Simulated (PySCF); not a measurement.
# NdH2: results and run times by method

NdH2 has 3 atoms, and is taken here as neutral and with spin multiplicity 1. A run at the r²SCAN level (41 basis functions) finished in 1.1 s in PySCF, on 2 threads of an Arm Neoverse V1, building on an earlier run.

Neighbour distances: Nd–H 2.20 Å. Single points with forces, computed with PySCF 2.14.0. Settings: Nd lcecp-0-SVP with ECP50, H def2-SVP (41 functions); density fitting; 4 f electrons in the core, outside the multiplicity; started from an earlier run. Each one ran with 2 threads of an Arm Neoverse V1.
- PBE: 0.90 s; energy −28.90120 hartree, HOMO–LUMO gap 2.23 eV, dipole 6.23 D
- r²SCAN: 1.1 s; energy −28.90649 hartree, HOMO–LUMO gap 2.95 eV, dipole 6.76 D

No cost ratio is given, because of a start from an earlier run.

The r²SCAN run was launched with `OMP_NUM_THREADS=2 python run.py`.

Each time is the wall time of a single run on a host shared with other jobs, which makes it rough. Results belong to these settings; their convergence is not shown here.
